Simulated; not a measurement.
# Timings for W17InS35: PBE, HSE06 and more

The system is a supercell of composition W17InS35 with a charge of +1 per cell. A run at the HSE06 level (53 atoms, 1×1×1 shifted k mesh) took 92 s, on one NVIDIA H100 GPU and 2 threads of an AMD EPYC 7R13 (Zen 3), building on an earlier run. Every run below took under five minutes.

Cell: 53 atoms, edges of 9.381, 9.381 and 12.165 Å, angles of 90°, 90° and 120°, 17.49 Å³ per atom. Single points with forces, run with an electronic-structure code. Settings: a 1×1×1 shifted k mesh; spin-polarised; total moment held. Each run used one NVIDIA H100 GPU and 2 threads of an AMD EPYC 7R13 (Zen 3).
- PBE (plane waves to 550 eV with PAW (an earlier set)): 11 s; gap 0.11 eV, largest force 0.009 eV/Å, net moment 2.00 μB
- r²SCAN (plane waves to 500 eV with PAW (an earlier set)): 10 s; gap 0.29 eV, largest force 0.328 eV/Å, net moment 2.00 μB
- HSE06 (plane waves to 420 eV with PAW (an earlier set); started from an earlier run; also populations, field gradients and analysis of states): 92 s; largest force 0.584 eV/Å

No ratio to PBE is drawn for r²SCAN or HSE06, since the runs differ in settings. At one k point in this cell, the results of HSE06 may be off.

Times are wall-clock times, each measured once on a host shared with other jobs, which makes it rough. Other jobs may have used the GPU too. The program was a development build of December 2026, and later builds may differ in speed. With spin, its times can include a search for a lower state. Gaps lie between the cell's highest filled and lowest empty level on the k mesh. The 1×1×1 mesh is coarse, and a denser one would cost more. Results belong to these settings; their convergence is not shown here.
